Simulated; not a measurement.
# How long does HSE06 take for Hf3Si4O16?

The system is a supercell of composition Hf3Si4O16 with a charge of −3 per cell. A run at the HSE06 level (23 atoms, 1×1×1 shifted k mesh) needed 13 s, on one NVIDIA H100 GPU and 2 threads of an AMD EPYC 7R13 (Zen 3). Every run below took under a minute.

Cell: 23 atoms, edges of 6.647, 6.647 and 6.015 Å, angles of 90°, 11.55 Å³ per atom. Single points with forces, run with an electronic-structure code. Settings: spin-polarised; total moment held. Hardware for each run: one NVIDIA H100 GPU and 2 threads of an AMD EPYC 7R13 (Zen 3).

| Method | Basis | k mesh | Gap (eV) | Largest force (eV/Å) | Net moment (μB) | Wall time |
| --- | --- | --- | --- | --- | --- | --- |
| PBE | PAW (an earlier set), 420 eV | 2×2×2 shifted | 1.19 | 0.089 | 1.00 | 4.6 s |
| r²SCAN | PAW (an earlier set), 500 eV | 1×1×1 shifted | 1.89 | 0.578 | 1.00 | 5.7 s |
| HSE06 | PAW (an earlier set), 420 eV | 1×1×1 shifted | 3.39 | 0.773 | 1.00 | 13 s |

No ratio to PBE is drawn for r²SCAN or HSE06, since the runs differ in settings.

Times are wall-clock times, each measured once on a shared host, where other jobs can slow it. Other jobs may have used the GPU too. The program was a development build of December 2026, and later builds may differ in speed. With spin, its times can include a search for a lower state. Gaps lie between the cell's highest filled and lowest empty level on the k mesh. The 1×1×1 mesh is coarse, and a denser one would cost more. Results belong to these settings; their convergence is not shown here.
